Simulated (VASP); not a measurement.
ScTiSe3 at 2 levels of theory: results, times and hardware

The system is a crystal of composition ScTiSe3. A run at the r²SCAN level (5 atoms, 6×6×6 k mesh) took 24 min in VASP, with 1 MPI rank on an Intel Xeon (Emerald Rapids).

Cell: 5 atoms, space group R32, edges of 5.206 Å, angles of 79.1°, 26.87 Å³ per atom. Single points with forces, stress and populations, computed with VASP 6.6.1. Settings: a 6×6×6 k mesh; spin-polarised.

Method  Basis                           Gap (eV)  Pressure (GPa)  Largest force (eV/Å)  Net moment (μB)  Wall time  Hardware
PBE     PAW (Sc_sv, Se, Ti_sv), 500 eV  none      0.1             0.002                 1.00             5.6 min    1 MPI rank, Intel Xeon
r²SCAN  PAW (Sc_sv, Se, Ti_sv), 550 eV  0.53      0.0             0.027                 1.00             24 min     1 MPI rank, Intel Xeon (Emerald Rapids)

No ratio is drawn from the two times, since the runs differ in hardware and settings. The time of r²SCAN includes a first step with PBE, which took 10 min.

Each step of the r²SCAN run was launched with:
    mpirun -np 1 vasp_std > vasp.out

Times are wall-clock times, each measured once on a shared host, where other jobs can slow it. Gaps are read on the k mesh, which can miss the band edges. The results hold for the settings shown, and need not be converged.
